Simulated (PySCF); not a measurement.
The cost of calculations on C6H6FN

C6H6FN (SMILES FCc1ccccn1) has 14 atoms, and is taken here as neutral and with spin multiplicity 1. A TDDFT calculation at the PBE0/def2-SVPD level (211 basis functions) took 33 s in PySCF, on 1 thread of an Arm Neoverse V1. Every run below took under a minute.

Neighbour distances: C–F 1.37 Å, C–N 1.32 to 1.33 Å, C–C 1.39 to 1.50 Å, C–H 1.08 to 1.10 Å. NMR calculation, computed with PySCF 2.14.0 (with in-house routines). Settings: pcSseg-1 (166 functions); density fitting; continuum solvent, water. B3LYP took 51 s on 1 thread of an Intel Xeon at 2.5 GHz. Result: mean C shielding 46.6 ppm, mean H shielding 24.38 ppm, HOMO–LUMO gap 6.29 eV.

Neighbour distances: C–F 1.37 Å, C–N 1.32 to 1.33 Å, C–C 1.39 to 1.50 Å, C–H 1.08 to 1.10 Å. TDDFT calculation with polarisability, run with PySCF 2.14.0 (with in-house routines). Settings: def2-SVPD (211 functions); density fitting. PBE0 (6 singlets and 2 triplets) took 33 s on 1 thread of an Arm Neoverse V1. Result: lowest singlet excitation 4.96 eV, HOMO–LUMO gap 6.65 eV.

Times are wall-clock times, each measured once on a shared host, where other jobs can slow it. Results belong to these settings; their convergence is not shown here.
